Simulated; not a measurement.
How long does CCSD(T) take for CH5MgSi?

CH5MgSi (SMILES [CH2-][Mg][SiH3]) has 8 atoms, and is taken here with a charge of −1 and with spin multiplicity 1. A run at the CCSD(T)/def2-TZVPPD level (205 basis functions) took 72 s, on 2 threads of an Arm Neoverse V2. Every run below took under five minutes.

Neighbour distances: Mg–Si 2.65 Å, Mg–C 1.99 Å, Si–H 1.51 Å, C–H 1.10 Å. Single points, run with an electronic-structure code. Settings: def2-TZVPPD (205 functions). Each one ran with 2 threads of an Arm Neoverse V2.

Method     Energy (hartree)  Correlation energy (hartree)  HOMO–LUMO gap (eV)  Wall time  Notes
PBE-D4     −530.32322        –                             –                   2.8 s
r²SCAN-D4  −530.57069        –                             –                   4.3 s
B3LYP-D4   −530.71355        –                             –                   2.5 s
PBE0-D4    −530.37092        –                             2.55                2.7 s
ωB97M-V    −530.57716        –                             –                   11 s
CCSD(T)    −529.85595        −0.60504                      –                   72 s       7 frozen orbitals

At the same numerical settings on the same kind of machine, r²SCAN-D4 took about 1.5 times as long as PBE-D4, ωB97M-V about 3.8 times and CCSD(T) about 26 times. The highest filled level lies above zero in at least one run, where the extra charge is then held only by the finite basis.

The CCSD(T) run was launched with:
    dft run in.yaml --threads 2 --pin off --events-out ev --progress --plain --max-ram 4352MiB

Times are wall-clock times, each measured once on a host shared with other jobs, which makes it rough. The program was a development build of December 2026, and later builds may differ in speed. Unless noted, its times include a search for a lower state from other starts. The results hold for the settings shown, and need not be converged.
